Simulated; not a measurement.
# Timings for GeSiHF2: HF and r²SCAN

GeSiHF2 (SMILES [F][Ge]([F])=[SiH-]) has 5 atoms, and is taken here with a charge of −1 and with spin multiplicity 3, which need not be its ground state. A run at the r²SCAN-D4/def2-SVPD level (116 basis functions) needed 1.8 s, on 2 threads of an Intel Xeon 6975P-C (Granite Rapids). Every run below took under ten seconds.

Neighbour distances: Ge–Si 2.41 Å, Ge–F 2.04 to 2.05 Å, Si–H 1.57 Å. Single points, computed with an electronic-structure code. Settings: unrestricted. Hardware for each run: 2 threads of an Intel Xeon 6975P-C (Granite Rapids).
- r²SCAN-D4 (def2-SVPD, 116 functions; no search from other starts): 1.8 s; energy −2566.23888 hartree
- HF (STO-3G, 38 functions): 0.38 s; energy −2533.72568 hartree

No cost ratio is given, since the runs differ in settings.

The r²SCAN-D4/def2-SVPD run was launched with `dft run input.yaml --threads 2 --pin off --max-ram 4350MiB --events-out events.jsonl --progress --plain --runs-dir runs`.

Each time is the wall time of a single run on a shared host, where other jobs can slow it. The program was a development build of December 2026, and later builds may differ in speed. Unless noted, its times include a search for a lower state from other starts. Results belong to these settings; their convergence is not shown here.
